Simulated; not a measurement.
# C5H7BO: results and run times by method

C5H7BO (SMILES CB1C=CC(O)=C1) has 14 atoms, and is taken here as neutral and with spin multiplicity 1. A run at the CCSD(T)/def2-SVP level (133 basis functions) took 14 s, on 2 threads of an Intel Xeon 6975P-C (Granite Rapids).

Neighbour distances include: C–O 1.34 Å, C–C 1.34 to 1.51 Å, B–C 1.54 to 1.63 Å, O–H 0.97 Å. Single points, run with an electronic-structure code. Hardware for each run: 2 threads of an Intel Xeon 6975P-C (Granite Rapids).

| Method | Basis | Energy (hartree) | Correlation energy (hartree) | Wall time | Notes |
| --- | --- | --- | --- | --- | --- |
| MP2 | def2-TZVPP (315 functions) | −294.16924 | −1.12869 | 9.6 s | 7 frozen orbitals |
| CCSD(T) | def2-SVP (133 functions) | −293.72170 | −1.01189 | 14 s | 7 frozen orbitals |

No ratio is drawn from the two times, since the runs differ in settings.

Another geometry was used too. Neighbour distances include: C–O 1.35 Å, C–C 1.33 to 1.49 Å, B–C 1.54 to 1.60 Å, O–H 0.96 Å. Single point, run with an electronic-structure code. Settings: def2-SVP (133 functions); no search from other starts. r²SCAN-D4 took 1.4 s on 2 threads of an Intel Xeon 6975P-C (Granite Rapids). Result: energy −294.38965 hartree, HOMO–LUMO gap 2.13 eV.

The CCSD(T)/def2-SVP run was launched with `dft run input.yaml --threads 2 --pin off --max-ram 5220MiB --events-out events.jsonl --progress --plain --runs-dir runs`.

Each time is the wall time of a single run on a shared host, where other jobs can slow it. The program was a development build of December 2026, and later builds may differ in speed. Unless noted, its times include a search for a lower state from other starts. The results hold for the settings shown, and need not be converged.
